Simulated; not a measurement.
# Timings for C3H3BrN2S: r²SCAN, CCSD(T) and more

C3H3BrN2S (SMILES Sc1c[nH]nc1Br) has 10 atoms, and is taken here as neutral and with spin multiplicity 1. A run at the CCSD(T)/def2-SVP level (135 basis functions) needed 50 s, on 2 threads of an Arm Neoverse V2. Every run below took under a minute.

Neighbour distances include: C–Br 1.88 Å, C–S 1.77 Å, N–N 1.34 Å, C–N 1.32 to 1.36 Å. Single points, run with an electronic-structure code. Each run used 2 threads of an Arm Neoverse V2.

| Method | Basis | Energy (hartree) | Correlation energy (hartree) | Wall time | Notes |
| --- | --- | --- | --- | --- | --- |
| MP2 | def2-TZVPP (287 functions) | −3195.57298 | −1.33093 | 18 s | 19 frozen orbitals |
| CCSD(T) | def2-SVP (135 functions) | −3194.68533 | −1.15286 | 50 s | 19 frozen orbitals |

No ratio is drawn from the two times, since the runs differ in settings.

Another geometry was used too. Neighbour distances include: C–Br 1.87 Å, C–S 1.75 Å, N–N 1.33 Å, C–N 1.32 to 1.35 Å. Single point, run with an electronic-structure code. Settings: def2-SVP (135 functions); no search from other starts. r²SCAN-D4 took 3.9 s on 2 threads of an Arm Neoverse V2. Result: energy −3197.18711 hartree, HOMO–LUMO gap 4.76 eV.

The CCSD(T)/def2-SVP run was launched with `dft run input.yaml --threads 2 --pin off --max-ram 5220MiB --events-out events.jsonl --progress --plain --runs-dir runs`.

Each time is the wall time of a single run on a shared host, where other jobs can slow it. The program was a development build of December 2026, and later builds may differ in speed. Unless noted, its times include a search for a lower state from other starts. The results hold for the settings shown, and need not be converged.
